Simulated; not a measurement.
How long does PBE0 take for C16H19BN2O2?

C16H19BN2O2 has 40 atoms, and is taken here with a charge of −1 and with spin multiplicity 2. A run at the PBE0-D4/def2-TZVP level (765 basis functions) needed 15 s, on one NVIDIA H100 GPU and 2 threads of an AMD EPYC 7R13 (Zen 3). Every run below took under a minute.

Neighbour distances include: N–N 1.27 Å, B–O 1.38 Å, C–N 1.41 Å, C–C 1.39 to 1.54 Å. Single points, run with an electronic-structure code. Settings: def2-TZVP (765 functions); unrestricted; no search from other starts; density fitting. Each run used one NVIDIA H100 GPU and 2 threads of an AMD EPYC 7R13 (Zen 3).

Method   Energy (hartree)  Wall time  Notes
PBE-D4   −905.30907        8.5 s      started from an earlier run
PBE0-D4  −905.36658        15 s
ωB97X-V  −906.12723        16 s       started from an earlier run

No ratio to PBE-D4 is drawn for PBE0-D4 or ωB97X-V, because of different settings or a start from an earlier run. The highest filled level lies above zero in at least one run, where the extra charge is then held only by the finite basis.

The PBE0-D4 run was launched with:
    dft run in.yaml --threads 2 --pin off --events-out ev --progress --plain --max-ram 22528MiB --backend cuda --devices 0, --max-vram 18GiB

Times are wall-clock times, each measured once on a host shared with other jobs, which makes it rough. Other jobs may have used the GPU too. The program was a development build of December 2026, and later builds may differ in speed. Results belong to these settings; their convergence is not shown here.
